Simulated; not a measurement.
# How long does RPA@PBE take for ZrO3?

ZrO3 has 4 atoms, and is taken here as neutral and with spin multiplicity 3, which need not be its ground state. A run at the RPA@PBE/def2-SVP level (73 basis functions) finished in 24 s, on 1 thread of an AMD EPYC 7R13 (Zen 3). Every run below took under five minutes.

Neighbour distances: Zr–O 1.88 Å. Single points, run with an electronic-structure code. Settings: def2-SVP (73 functions); unrestricted; core potential. Each run used 1 thread of an AMD EPYC 7R13 (Zen 3).

| Method | Energy (hartree) | Correlation energy (hartree) | Wall time | Notes |
| --- | --- | --- | --- | --- |
| PBE | −272.32175 | – | 34 s |  |
| r²SCAN | −272.43564 | – | 81 s |  |
| HF | −270.90155 | – | 18 s |  |
| B3LYP | −272.52275 | – | 19 s |  |
| PBE0 | −272.25146 | – | 16 s |  |
| ωB97M-V | −272.34292 | – | 43 s |  |
| B2PLYP | −272.15805 | – | 55 s | 7 frozen orbitals |
| RPA@PBE | −271.79027 | −1.04375 | 24 s | 7 frozen orbitals |

No ratio to PBE is drawn for the higher levels, because of searches for a lower state. ⟨S²⟩ of the unrestricted determinant reaches 2.44, against 2.00 for a pure spin state.

The RPA@PBE run was launched with `dft run in.yaml --threads 1 --pin off --events-out ev --progress --plain --max-ram 4096MiB --backend cpu`.

Each time is the wall time of a single run on a shared host, where other jobs can slow it. The times of the program are those of a development build of December 2026. Unless noted, its times include a search for a lower state from other starts. The results hold for the settings shown, and need not be converged.
